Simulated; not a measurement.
# How long does PBE0 take for CAlOSi?

CAlOSi (SMILES O=C=[Si+][Al]) has 4 atoms, and is taken here with a charge of +1 and with spin multiplicity 1. A run at the PBE0/def2-TZVPD level (163 basis functions) needed 16 s, on 1 thread of an AMD EPYC 7R43 (Zen 3). Every run below took under a minute.

Neighbour distances: Al–Si 2.44 Å, Si–C 1.82 Å, C–O 1.15 Å. Single points, run with an electronic-structure code. Each run used 1 thread of an AMD EPYC 7R43 (Zen 3).

| Method | Basis | Energy (hartree) | Wall time | Notes |
| --- | --- | --- | --- | --- |
| r²SCAN-D4 | def2-SVP (64 functions) | −644.47501 | 20 s | no search from other starts |
| HF | STO-3G (28 functions) | −635.57887 | 1.6 s |  |

No ratio is drawn from the two times, since the runs differ in settings.

Another geometry was used too. Neighbour distances: Al–Si 2.69 Å, Si–C 1.88 Å, C–O 1.14 Å. Single point, computed with an electronic-structure code. Settings: def2-TZVPD (163 functions). PBE0 took 16 s on 1 thread of an AMD EPYC 7R43 (Zen 3). Result: energy −644.58139 hartree.

The PBE0/def2-TZVPD run was launched with `dft run input.yaml --threads 1 --pin off --max-ram 2610MiB --events-out events.jsonl --progress --plain --runs-dir runs`.

Times are wall-clock times, each measured once on a host shared with other jobs, which makes it rough. The times of the program are those of a development build of December 2026. Unless noted, its times include a search for a lower state from other starts. The results hold for the settings shown, and need not be converged.
